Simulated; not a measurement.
# C5H12AuN at 3 levels of theory: results, times and hardware

C5H12AuN has 19 atoms, and is taken here with a charge of +1 and with spin multiplicity 2. A run at the PBE0-D4/def2-TZVP level (298 basis functions) needed 23 s, on 4 threads of an Intel Xeon Platinum 8259CL (Cascade Lake). Every run below took under a minute.

Neighbour distances: Au–C 2.06 to 2.15 Å, C–N 1.16 to 1.41 Å, C–H 1.10 Å. Single points, computed with an electronic-structure code. Settings: def2-TZVP (298 functions); unrestricted; no search from other starts; core potential. Each run used 4 threads of an Intel Xeon Platinum 8259CL (Cascade Lake).

| Method | Energy (hartree) | Wall time | Notes |
| --- | --- | --- | --- |
| PBE-D4 | −387.70552 | 8.0 s | started from an earlier run |
| r²SCAN-D4 | −387.90585 | 15 s | started from an earlier run |
| PBE0-D4 | −387.67812 | 23 s |  |

No ratio to PBE-D4 is drawn for r²SCAN-D4 or PBE0-D4, because of different settings or a start from an earlier run.

The PBE0-D4 run was launched with `dft run in.yaml --threads 4 --pin off --events-out ev --progress --plain --max-ram 4787MiB`.

Each time is the wall time of a single run on a host shared with other jobs, which makes it rough. The program was a development build of December 2026, and later builds may differ in speed. Results belong to these settings; their convergence is not shown here.
